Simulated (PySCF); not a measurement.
C4H13Al2N: results and run times by method

C4H13Al2N has 20 atoms, and is taken here as neutral and with spin multiplicity 1. An NMR calculation at the B97-2/pcSseg-1 level (198 basis functions) took 30 s in PySCF, on 1 thread of an Arm Neoverse V1.

Neighbour distances include: Al–Al 2.76 Å, Al–N 1.99 Å, Al–C 1.99 to 2.08 Å, C–N 1.46 to 1.48 Å. NMR calculations, computed with PySCF 2.14.0 (with in-house routines). Settings: pcSseg-1 (198 functions); density fitting. Hardware for each run: 1 thread of an Arm Neoverse V1.

Method  Mean C shielding (ppm)  Mean H shielding (ppm)  HOMO–LUMO gap (eV)  Wall time  Notes
LDA     81.7                    26.84                   4.40                17 s       continuum solvent, benzene
B97-2   92.1                    27.73                   6.51                30 s       continuum solvent, acetonitrile

No ratio is drawn from the two times, since the runs differ in settings.

Times are wall-clock times, each measured once on a host shared with other jobs, which makes it rough. The results hold for the settings shown, and need not be converged.
